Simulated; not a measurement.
# Si12O23: results and run times by method

The system is a supercell of composition Si12O23. A run at the HSE06 level (35 atoms, 1×1×1 shifted k mesh) finished in 24 s, on one NVIDIA H100 GPU and 2 threads of an AMD EPYC 7R13 (Zen 3), building on an earlier run. Every run below took under a minute.

Cell: 35 atoms, edges of 7.454, 7.454 and 10.042 Å, angles of 70.3°, 70.3° and 71.4°, 13.75 Å³ per atom. Single points with forces, computed with an electronic-structure code. Settings: a 1×1×1 shifted k mesh; no spin polarisation. Hardware for each run: one NVIDIA H100 GPU and 2 threads of an AMD EPYC 7R13 (Zen 3).

| Method | Basis | Gap (eV) | Largest force (eV/Å) | Wall time | Notes |
| --- | --- | --- | --- | --- | --- |
| LDA | PAW (an earlier set), 420 eV | 5.52 | 0.398 | 5.5 s |  |
| PBE | PAW (an earlier set), 550 eV | 5.79 | 0.005 | 13 s |  |
| r²SCAN | PAW (an earlier set), 500 eV | 6.29 | 0.329 | 7.8 s |  |
| HSE06 | PAW (an earlier set), 420 eV | 7.27 | 0.451 | 24 s | started from an earlier run; also populations and analysis of states |

No ratio to PBE is drawn for r²SCAN or HSE06, since the runs differ in settings. From LDA to HSE06 the gap goes from 5.52 to 7.27 eV.

Times are wall-clock times, each measured once on a host shared with other jobs, which makes it rough. Other jobs may have used the GPU too. The program was a development build of December 2026, and later builds may differ in speed. Gaps lie between the cell's highest filled and lowest empty level on the k mesh. The 1×1×1 mesh is coarse, and a denser one would cost more. Results belong to these settings; their convergence is not shown here.
